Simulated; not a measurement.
YN2H4Cl at 2 levels of theory: results, times and hardware

YN2H4Cl has 8 atoms, and is taken here as neutral and with spin multiplicity 1. A run at the r²SCAN-D4/def2-SVP level (97 basis functions) needed 2.2 s, on 2 threads of an Intel Xeon Platinum 8488C (Sapphire Rapids). Every run below took under ten seconds.

Neighbour distances: Y–Cl 2.40 Å, Y–N 2.09 Å, Y–H 2.66 Å, N–H 1.02 Å. Single points, computed with an electronic-structure code. Hardware for each run: 2 threads of an Intel Xeon Platinum 8488C (Sapphire Rapids).

Method     Basis                    Energy (hartree)  HOMO–LUMO gap (eV)  Wall time  Notes
r²SCAN-D4  def2-SVP (97 functions)  −610.27094        3.70                2.2 s      no search from other starts; core potential
HF         STO-3G (50 functions)    −3862.03033       –                   0.61 s

No ratio is drawn from the two times, since the runs differ in settings.

The r²SCAN-D4/def2-SVP run was launched with:
    dft run input.yaml --threads 2 --pin off --max-ram 5220MiB --events-out events.jsonl --progress --plain --runs-dir runs

Times are wall-clock times, each measured once on a shared host, where other jobs can slow it. The times of the program are those of a development build of December 2026. Unless noted, its times include a search for a lower state from other starts. The results hold for the settings shown, and need not be converged.
